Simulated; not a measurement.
# AlSiH3Cl2: results and run times by method

AlSiH3Cl2 (SMILES [SiH3][Al]([Cl])[Cl]) has 7 atoms, and is taken here as neutral and with spin multiplicity 3, which need not be its ground state. A run at the CCSD(T)/def2-SVP level (87 basis functions) needed 49 s, on 1 thread of an Arm Neoverse V2. Every run below took under five minutes.

Neighbour distances: Al–Cl 2.09 Å, Al–Si 2.43 Å, Si–H 1.49 Å. Single points, run with an electronic-structure code. Settings: def2-SVP (87 functions); unrestricted. Each one ran with 1 thread of an Arm Neoverse V2.

| Method | Energy (hartree) | Correlation energy (hartree) | Wall time | Notes |
| --- | --- | --- | --- | --- |
| PBE | −1452.96968 | – | 18 s |  |
| revPBE | −1453.35705 | – | 18 s |  |
| r²SCAN | −1453.53526 | – | 46 s |  |
| HF | −1451.11922 | – | 6.0 s |  |
| CAM-B3LYP | −1453.65606 | – | 26 s |  |
| PBE0 | −1453.09756 | – | 20 s |  |
| ωB97M-V | −1453.53527 | – | 3.5 min |  |
| B2PLYP | −1453.08016 | – | 20 s | 20 frozen orbitals |
| MP2 | −1451.52624 | −0.40703 | 5.1 s | 20 frozen orbitals |
| CCSD(T) | −1451.59146 | −0.47224 | 49 s | 20 frozen orbitals |

No ratio to PBE is drawn for the higher levels, because of different settings or searches for a lower state. MP2 gives 86 % of the correlation energy of CCSD(T).

The CCSD(T) run was launched with `dft run in.yaml --threads 1 --pin off --max-ram 2610MiB --events-out events.jsonl --progress --plain --runs-dir runs`.

Each time is the wall time of a single run on a shared host, where other jobs can slow it. The program was a development build of December 2026, and later builds may differ in speed. Unless noted, its times include a search for a lower state from other starts. Results belong to these settings; their convergence is not shown here.
